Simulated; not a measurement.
# C2H4BBr: results and run times by method

C2H4BBr has 8 atoms, and is taken here with a charge of −1 and with spin multiplicity 2. A run at the B3LYP/aug-cc-pVTZ level (289 basis functions) needed 82 s, on 2 threads of an Arm Neoverse V2. Every run below took under five minutes.

Neighbour distances include: C–Br 1.77 Å, C–C 1.41 Å, B–C 1.40 Å, C–H 0.99 to 1.00 Å. The geometry need not be a minimum. Single point with forces, run with an electronic-structure code. Settings: cc-pVTZ (189 functions); restricted open-shell. LC-ωPBE took 7.0 s on 2 threads of an Arm Neoverse V2. Result: energy −2677.13694 hartree.

Another geometry was used too. Neighbour distances include: C–Br 2.34 Å, C–C 1.31 Å, B–C 1.43 to 1.45 Å, C–H 1.06 to 1.12 Å. The geometry need not be a minimum. Single point with forces, computed with an electronic-structure code. Settings: aug-cc-pVTZ (289 functions); unrestricted. B3LYP took 82 s on 2 threads of an Arm Neoverse V2. Result: energy −2677.63116 hartree.

The B3LYP/aug-cc-pVTZ run was launched with `dft run in.yaml --threads 2 --pin off --events-out ev --progress --plain --max-ram 4352MiB`.

Each time is the wall time of a single run on a host shared with other jobs, which makes it rough. The program was a development build of December 2026, and later builds may differ in speed. Unless noted, its times include a search for a lower state from other starts. The results hold for the settings shown, and need not be converged.
